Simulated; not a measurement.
# Timings for GaSi47O95: PBE, HSE06 and more

The system is a supercell of composition GaSi47O95 with a charge of +1 per cell. A run at the HSE06 level (143 atoms, 1×1×1 k mesh) needed 3.0 min, on 8 threads of an Intel Xeon 6975P-C (Granite Rapids), building on an earlier run. Every run below took under five minutes.

Cell: 143 atoms, edges of 11.362, 14.372 and 14.189 Å, angles of 90°, 90° and 108.4°, 15.37 Å³ per atom. Single points with forces, computed with an electronic-structure code. Settings: no spin polarisation. Each run used 8 threads of an Intel Xeon 6975P-C (Granite Rapids).

| Method | Basis | k mesh | Gap (eV) | Largest force (eV/Å) | Wall time | Notes |
| --- | --- | --- | --- | --- | --- | --- |
| PBE | PAW (an earlier set), 420 eV | 2×2×2 shifted | 4.97 | 0.015 | 90 s | started from an earlier run; also populations and analysis of states |
| r²SCAN | PAW (an earlier set), 500 eV | 1×1×1 | 5.47 | 0.656 | 19 s |  |
| HSE06 | PAW (an earlier set), 420 eV | 1×1×1 | 6.68 | 0.795 | 3.0 min | started from an earlier run; also populations and analysis of states |

No ratio to PBE is drawn for r²SCAN or HSE06, since the runs differ in settings.

The HSE06 run was launched with `dft run input.yaml --threads 8 --pin off --max-ram 19783MiB --backend cpu --events-out ev --progress --plain --runs-dir out`.

Times are wall-clock times, each measured once on a host shared with other jobs, which makes it rough. The program was a development build of December 2026, and later builds may differ in speed. Gaps lie between the cell's highest filled and lowest empty level on the k mesh. The results hold for the settings shown, and need not be converged.
